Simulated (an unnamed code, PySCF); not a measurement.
Timings for C7H8: PBE, CCSD(T) and more

C7H8 (SMILES C1C2C3C2C2C1C32) has 15 atoms, and is taken here as neutral and with spin multiplicity 1. A run at the CCSD(T)/def2-TZVPP level (329 basis functions) took 7.5 s in the unnamed code, on one NVIDIA H100 GPU and 2 threads of an AMD EPYC 7R13 (Zen 3).

Neighbour distances: C–C 1.51 to 1.54 Å, C–H 1.08 to 1.09 Å. Single points, computed with the unnamed code.

Method     Basis                       Energy (hartree)  Correlation energy (hartree)  HOMO–LUMO gap (eV)  Wall time  Hardware                                            Notes
BLYP-D4    def2-TZVPP (329 functions)  −271.42857        –                             5.77                2.4 s      1 × NVIDIA H100 + 2 threads, AMD EPYC 7R13 (Zen 3)
revPBE-D4  def2-TZVPP (329 functions)  −271.52051        –                             5.88                2.4 s      1 × NVIDIA H100 + 2 threads, AMD EPYC 7R13 (Zen 3)
B97M-V     def2-TZVPP (329 functions)  −271.56979        –                             6.32                3.3 s      1 × NVIDIA H100 + 2 threads, AMD EPYC 7R13 (Zen 3)
r²SCAN-D4  def2-TZVPP (329 functions)  −271.38856        –                             –                   2.1 s      8 threads, Intel Xeon 6975P-C (Granite Rapids)
HSE06-D4   def2-TZVPP (329 functions)  −271.22411        –                             7.15                2.7 s      1 × NVIDIA H100 + 2 threads, AMD EPYC 7R13 (Zen 3)
LC-ωPBE    def2-TZVPP (329 functions)  −271.38218        –                             12.72               2.5 s      1 × NVIDIA H100 + 2 threads, AMD EPYC 7R13 (Zen 3)
PBE0-D4    def2-TZVPP (329 functions)  −271.24147        –                             7.92                2.5 s      1 × NVIDIA H100 + 2 threads, AMD EPYC 7R13 (Zen 3)
PBE-QIDH   def2-TZVPP (329 functions)  −271.18868        –                             –                   2.8 s      1 × NVIDIA H100 + 2 threads, AMD EPYC 7R13 (Zen 3)  7 frozen orbitals
MP2        def2-QZVPP (639 functions)  −270.93577        −1.21371                      –                   4.1 s      1 × NVIDIA H100 + 2 threads, AMD EPYC 7R13 (Zen 3)  7 frozen orbitals
RPA@PBE    def2-TZVPP (329 functions)  −271.47874        −1.82683                      –                   3.4 s      1 × NVIDIA H100 + 2 threads, AMD EPYC 7R13 (Zen 3)  7 frozen orbitals
CCSD(T)    def2-TZVPP (329 functions)  −270.94519        −1.23458                      –                   7.5 s      1 × NVIDIA H100 + 2 threads, AMD EPYC 7R13 (Zen 3)  7 frozen orbitals

No ratio to BLYP-D4/def2-TZVPP is drawn for the higher levels, because of different hardware or settings or a GPU on a shared host.

Another geometry was used too. Neighbour distances: C–C 1.50 to 1.53 Å, C–H 1.07 to 1.09 Å. Single points, computed with PySCF 2.14.0. Settings: 6-31G* (114 functions). Each run used 1 thread of an Intel Xeon at 2.7 GHz.

Method   Energy (hartree)  Correlation energy (hartree)  HOMO–LUMO gap (eV)  Dipole (D)  Notes
PBE      −271.08482        –                             6.74                0.03
r²SCAN   −271.27849        –                             7.19                0.04
B3LYP    −271.43872        –                             8.61                0.04
B2PLYP   −271.11702        –                             –                   –           7 frozen orbitals
CCSD(T)  −270.59550        −0.97870                      –                   –           7 frozen orbitals

Neighbour distances at the start: C–C 1.52 to 1.55 Å, C–H 1.10 to 1.11 Å. Geometry optimisations, run with the unnamed code. Each run used 4 threads of an AMD EPYC (Zen 3).

Method     Basis                      Energy (hartree)  Dipole (D)  Wall time
LDA        def2-SVP (138 functions)   −268.75665        0.01        12 s
r²SCAN-D4  def2-TZVP (265 functions)  −271.38554        0.01        72 s
B3LYP-D4   def2-TZVP (265 functions)  −271.56385        0.02        69 s

No ratio to LDA/def2-SVP is drawn for r²SCAN-D4/def2-TZVP or B3LYP-D4/def2-TZVP, since the runs differ in settings.

The CCSD(T)/def2-TZVPP run was launched with:
    dft run in.yaml --threads 2 --pin off --events-out ev --progress --plain --max-ram 22528MiB --backend cuda --devices 0, --max-vram 18GiB

Times are wall-clock times, each measured once on a shared host, where other jobs can slow it. Other jobs may have used the GPU too. The unnamed code was a development build of December 2026, and later builds may differ in speed. Unless noted, its times include a search for a lower state from other starts. The results hold for the settings shown, and need not be converged.
